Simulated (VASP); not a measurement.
# Tl at 2 levels of theory: results, times and hardware

The system is a crystal of composition Tl. A run at the r²SCAN level (1 atom, 6×6×6 k mesh) took 21 s in VASP, with 1 MPI rank on an AMD EPYC 9R45 (Zen 5).

Cell: 1 atom, space group P6/mmm, edges of 3.354, 3.354 and 3.133 Å, angles of 90°, 90° and 120°, 30.52 Å³ per atom. Single points, computed with VASP 6.6.1. Settings: plane waves to 520 eV with PAW (Tl_d); a 6×6×6 k mesh; no spin polarisation.

| Method | Gap (eV) | Pressure (GPa) | Wall time | Hardware |
| --- | --- | --- | --- | --- |
| PBEsol | none | −0.7 | 6.2 s | 1 MPI rank, Intel Xeon Platinum 8259CL (Cascade Lake) |
| r²SCAN | none | 0.7 | 21 s | 1 MPI rank, AMD EPYC 9R45 (Zen 5) |

No cost ratio is given, since the runs differ in hardware. The time of r²SCAN includes a first step with PBE, which took 4.3 s.

Each step of the r²SCAN run was launched with `mpirun -np 1 vasp_std > vasp.out`.

Each time is the wall time of a single run on a host shared with other jobs, which makes it rough. Results belong to these settings; their convergence is not shown here.
